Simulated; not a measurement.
# Timings for C6H3F2N: r²SCAN, CCSD(T) and more

C6H3F2N (SMILES N#CC=CC#CC(F)F) has 12 atoms, and is taken here as neutral and with spin multiplicity 1. A run at the CCSD(T)/def2-SVP level (141 basis functions) needed 38 s, on 4 threads of an Arm Neoverse V2. Every run below took under a minute.

Neighbour distances: C–F 1.36 Å, C–N 1.16 Å, C–C 1.21 to 1.47 Å, C–H 1.09 to 1.10 Å. Single points, computed with an electronic-structure code. Hardware for each run: 4 threads of an Arm Neoverse V2.

| Method | Basis | Energy (hartree) | Correlation energy (hartree) | Wall time | Notes |
| --- | --- | --- | --- | --- | --- |
| MP2 | def2-TZVPP (321 functions) | −483.96989 | −1.59607 | 9.6 s | 9 frozen orbitals |
| CCSD(T) | def2-SVP (141 functions) | −483.16297 | −1.36009 | 38 s | 9 frozen orbitals |

No cost ratio is given, since the runs differ in settings.

Another geometry was used too. Neighbour distances: C–F 1.36 Å, C–N 1.15 Å, C–C 1.20 to 1.45 Å, C–H 1.08 to 1.10 Å. Single point, run with an electronic-structure code. Settings: def2-SVP (141 functions); no search from other starts. r²SCAN-D4 took 1.6 s on 4 threads of an Arm Neoverse V2. Result: energy −484.14683 hartree.

The CCSD(T)/def2-SVP run was launched with `dft run input.yaml --threads 4 --pin off --max-ram 7830MiB --events-out events.jsonl --progress --plain --runs-dir runs`.

Times are wall-clock times, each measured once on a shared host, where other jobs can slow it. The program was a development build of December 2026, and later builds may differ in speed. Unless noted, its times include a search for a lower state from other starts. The results hold for the settings shown, and need not be converged.
